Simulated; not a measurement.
# The cost of calculations on CHPSnTe

CHPSnTe (SMILES [TeH][Sn]1=[P]#[C]1) has 5 atoms, and is taken here as neutral and with spin multiplicity 1. A run at the r²SCAN-D4/def2-SVP level (89 basis functions) took 2.8 s, on 1 thread of an Arm Neoverse V2.

Neighbour distances include: Sn–Te 2.74 Å, Sn–P 2.84 Å, Sn–C 2.24 Å, C–P 1.61 Å. Single points, run with an electronic-structure code. Each run used 1 thread of an Arm Neoverse V2.
- r²SCAN-D4 (def2-SVP, 89 functions; no search from other starts; core potential): 2.8 s; energy −862.32538 hartree
- HF (STO-3G, 69 functions): 1.5 s; energy −12885.22118 hartree

No ratio is drawn from the two times, since the runs differ in settings.

The r²SCAN-D4/def2-SVP run was launched with `dft run input.yaml --threads 1 --pin off --max-ram 2610MiB --events-out events.jsonl --progress --plain --runs-dir runs`.

Each time is the wall time of a single run on a shared host, where other jobs can slow it. The program was a development build of December 2026, and later builds may differ in speed. Unless noted, its times include a search for a lower state from other starts. The results hold for the settings shown, and need not be converged.
